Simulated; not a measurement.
# The cost of calculations on ZrS

The system is a crystal of composition ZrS. A run at the r²SCAN level (4 atoms, 18×18×8 k mesh) took 1.9 min, on 1 thread of an Arm Neoverse V2. Every run below took under five minutes.

Cell: 4 atoms, space group P6_3/mmc, edges of 3.505, 3.505 and 6.744 Å, angles of 90°, 90° and 120°, 17.94 Å³ per atom. Single points with forces, stress, bands on a path, DOS, Bader charges, populations and fields on a grid, computed with an electronic-structure code. Settings: an 18×18×8 k mesh; no spin polarisation. Each run used 1 thread of an Arm Neoverse V2.
- LDA (plane waves to 420 eV with PAW): 65 s; no gap, pressure −7.7 GPa
- PBE (plane waves to 420 eV with PAW): 65 s; no gap, pressure 0.0 GPa
- r²SCAN (plane waves to 500 eV with PAW): 1.9 min; no gap, pressure 0.2 GPa

No ratio to PBE is drawn for r²SCAN, since the runs differ in settings.

The r²SCAN run was launched with `dft run input.yaml --threads 1 --pin off --max-ram 2560MiB --backend cpu --events-out ev --progress --plain --runs-dir out`.

Each time is the wall time of a single run on a shared host, where other jobs can slow it. The program was a development build of December 2026, and later builds may differ in speed. The results hold for the settings shown, and need not be converged.
